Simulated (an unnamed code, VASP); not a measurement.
The cost of calculations on Sn2SeS3

The system is a crystal of composition Sn2SeS3. A run at the HSE06 level (6 atoms, 6×4×4 k mesh) finished in 6.9 min in the unnamed code, on 4 threads of an Intel Xeon Platinum 8259CL (Cascade Lake).

Starting cell: 6 atoms, space group Pm, edges of 3.715, 6.298 and 6.434 Å, angles of 90°, 25.09 Å³ per atom. Relaxations of cell and atoms, run with VASP 6.6.1. Settings: a 6×4×4 k mesh; no spin polarisation. Each one ran with 1 MPI rank on an AMD EPYC (Zen 5).

Method         Basis                      Relaxed volume (Å³/atom)  Gap (eV)
PBE            PAW (S, Se, Sn_d), 500 eV  27.48                     1.04
PBEsol-D3(BJ)  PAW (S, Se, Sn_d), 500 eV  21.77                     0.83
r²SCAN+rVV10   PAW (S, Se, Sn_d), 550 eV  23.95                     1.35

r²SCAN+rVV10 includes a first relaxation with PBE.

Another cell: 6 atoms, space group Pm, edges of 3.647, 5.437 and 6.309 Å, angles of 89.9°, 90° and 90°, 20.85 Å³ per atom. Single points with forces, stress and bands on a path, run with the unnamed code. Settings: plane waves to 420 eV with PAW; no spin polarisation.

Method      k mesh  Gap (eV)  Pressure (GPa)  Largest force (eV/Å)  Wall time  Hardware
LDA-D3(BJ)  10×8×6  0.51      0.0             0.001                 18 s       4 threads, Intel Xeon Platinum 8488C (Sapphire Rapids)
HSE06       6×4×4   1.55      5.4             0.406                 6.9 min    4 threads, Intel Xeon Platinum 8259CL (Cascade Lake)

No cost ratio is given, since the runs differ in hardware and settings.

The HSE06 run was launched with:
    dft run input.yaml --threads 4 --pin off --max-ram 6144MiB --backend cpu --events-out ev --progress --plain --runs-dir out

Each time is the wall time of a single run on a host shared with other jobs, which makes it rough. The unnamed code was a development build of December 2026, and later builds may differ in speed. Gaps are read on the k mesh, which can miss the band edges. Results belong to these settings; their convergence is not shown here.
